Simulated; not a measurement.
# Timings for LuIr3: PBE, HSE06 and more

The system is a crystal of composition LuIr3. A run at the HSE06 level (4 atoms, 6×6×6 k mesh) took 69 s, on 2 threads of an Arm Neoverse V2. Every run below took under five minutes.

Cell: 4 atoms, space group Pm-3m, edges of 4.019 Å, angles of 90°, 16.22 Å³ per atom. Single points with forces and stress, computed with an electronic-structure code. Settings: no spin polarisation. Each one ran with 2 threads of an Arm Neoverse V2.
- PBE (plane waves to 420 eV with PAW; 8×8×8 mesh): 3.0 s; no gap, pressure 0.0 GPa
- r²SCAN (plane waves to 500 eV with PAW; 8×8×8 mesh; also populations and fields on a grid): 10 s; no gap, pressure −5.0 GPa
- HSE06 (plane waves to 420 eV with PAW; 6×6×6 mesh; also populations and fields on a grid): 69 s; no gap, pressure −6.2 GPa

No ratio to PBE is drawn for r²SCAN or HSE06, since the runs differ in settings.

The HSE06 run was launched with `dft run input.yaml --threads 2 --pin off --max-ram 2662MiB --backend cpu --events-out ev --progress --plain --runs-dir out`.

Times are wall-clock times, each measured once on a host shared with other jobs, which makes it rough. The program was a development build of December 2026, and later builds may differ in speed. Results belong to these settings; their convergence is not shown here.
